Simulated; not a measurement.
# Timings for Si2H2OClF: HF and r²SCAN

Si2H2OClF has 7 atoms, and is taken here with a charge of +1 and with spin multiplicity 2. A run at the r²SCAN-D4/def2-SVP level (92 basis functions) needed 2.7 s, on 2 threads of an Intel Xeon Platinum 8259CL (Cascade Lake). Every run below took under ten seconds.

Neighbour distances: Si–Cl 1.93 Å, Si–F 1.66 Å, Si–O 1.50 Å, Si–H 1.43 to 1.46 Å. No bond of normal length joins SiHCl and SiHOF, which come within 2.47 Å. Single points, run with an electronic-structure code. Settings: unrestricted. Hardware for each run: 2 threads of an Intel Xeon Platinum 8259CL (Cascade Lake).

| Method | Basis | Energy (hartree) | Wall time | Notes |
| --- | --- | --- | --- | --- |
| r²SCAN-D4 | def2-SVP (92 functions) | −1214.54360 | 2.7 s | no search from other starts |
| HF | STO-3G (39 functions) | −1198.53644 | 2.5 s |  |

No ratio is drawn from the two times, since the runs differ in settings. ⟨S²⟩ of the unrestricted determinant reaches 1.19, against 0.75 for a pure spin state.

The r²SCAN-D4/def2-SVP run was launched with `dft run input.yaml --threads 2 --pin off --max-ram 4350MiB --events-out events.jsonl --progress --plain --runs-dir runs`.

Each time is the wall time of a single run on a host shared with other jobs, which makes it rough. The program was a development build of December 2026, and later builds may differ in speed. Unless noted, its times include a search for a lower state from other starts. Results belong to these settings; their convergence is not shown here.
